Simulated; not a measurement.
What PBE and CCSD(T) cost for C2CoN2O4

C2CoN2O4 has 9 atoms, and is taken here with a charge of +1 and with spin multiplicity 1. A run at the CCSD(T)/def2-SVP level (143 basis functions) took 1.8 min, on 4 threads of an Arm Neoverse V2, building on an earlier run. Every run below took under five minutes.

Neighbour distances: Co–N 1.69 Å, Co–C 1.86 Å, N–O 1.14 Å, C–O 1.14 Å. Single points, run with an electronic-structure code. Settings: no search from other starts. Each one ran with 4 threads of an Arm Neoverse V2.

Method        Basis                      Energy (hartree)  Correlation energy (hartree)  HOMO–LUMO gap (eV)  Wall time  Notes
PBE-D4        def2-TZVP (293 functions)  −1868.65305       –                             2.63                3.5 s      started from an earlier run
revPBE-D4     def2-TZVP (293 functions)  −1869.17504       –                             2.63                3.6 s      started from an earlier run
r²SCAN-D4     def2-TZVP (293 functions)  −1869.09110       –                             2.79                7.5 s      started from an earlier run
HF            STO-3G (58 functions)      −1843.54449       –                             9.74                1.2 s
CAM-B3LYP-D4  def2-TZVP (293 functions)  −1869.15902       –                             6.77                8.5 s      started from an earlier run
PBE0-D4       def2-TZVP (293 functions)  −1868.50406       –                             4.45                11 s       started from an earlier run; also forces
MP2           def2-TZVP (293 functions)  −1867.51826       −2.46358                      –                   49 s       13 frozen orbitals; started from an earlier run
RPA@PBE       def2-TZVP (293 functions)  −1868.35691       −3.52103                      –                   12 s       13 frozen orbitals; started from an earlier run
CCSD(T)       def2-SVP (143 functions)   −1866.29960       −2.03259                      –                   1.8 min    13 frozen orbitals; started from an earlier run

No ratio to PBE-D4/def2-TZVP is drawn for the higher levels, because of different settings or a start from an earlier run. The T1 diagnostic reaches 0.088, so coupled cluster is less dependable here than usual.

The CCSD(T)/def2-SVP run was launched with:
    dft run in.yaml --threads 4 --pin off --events-out ev --progress --plain --max-ram 4787MiB

Times are wall-clock times, each measured once on a host shared with other jobs, which makes it rough. The times of the program are those of a development build of December 2026. Results belong to these settings; their convergence is not shown here.
